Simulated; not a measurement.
# How long does PBE0 take for BSiH3ClF?

BSiH3ClF (SMILES FB([SiH3])Cl) has 7 atoms, and is taken here as neutral and with spin multiplicity 3, which need not be its ground state. A run at the PBE0/def2-TZVPD level (193 basis functions) took 36 s, on 1 thread of an AMD EPYC (Zen 3). Every run below took under a minute.

Neighbour distances: B–Cl 1.76 Å, B–Si 2.03 Å, B–F 1.32 Å, Si–H 1.49 to 1.50 Å. Single point, computed with an electronic-structure code. Settings: def2-TZVPD (193 functions); unrestricted. PBE0 took 36 s on 1 thread of an AMD EPYC (Zen 3). Result: energy −875.77743 hartree.

Another geometry was used too. Neighbour distances: B–Cl 1.72 Å, B–Si 1.99 Å, B–F 1.33 Å, Si–H 1.47 Å. Single point, computed with an electronic-structure code. Settings: def2-SVP (79 functions); unrestricted; no search from other starts. r²SCAN-D4 took 9.0 s on 1 thread of an AMD EPYC (Zen 3). Result: energy −875.65216 hartree.

The PBE0/def2-TZVPD run was launched with `dft run input.yaml --threads 1 --pin off --max-ram 2610MiB --events-out events.jsonl --progress --plain --runs-dir runs`.

Times are wall-clock times, each measured once on a shared host, where other jobs can slow it. The times of the program are those of a development build of December 2026. Unless noted, its times include a search for a lower state from other starts. The results hold for the settings shown, and need not be converged.
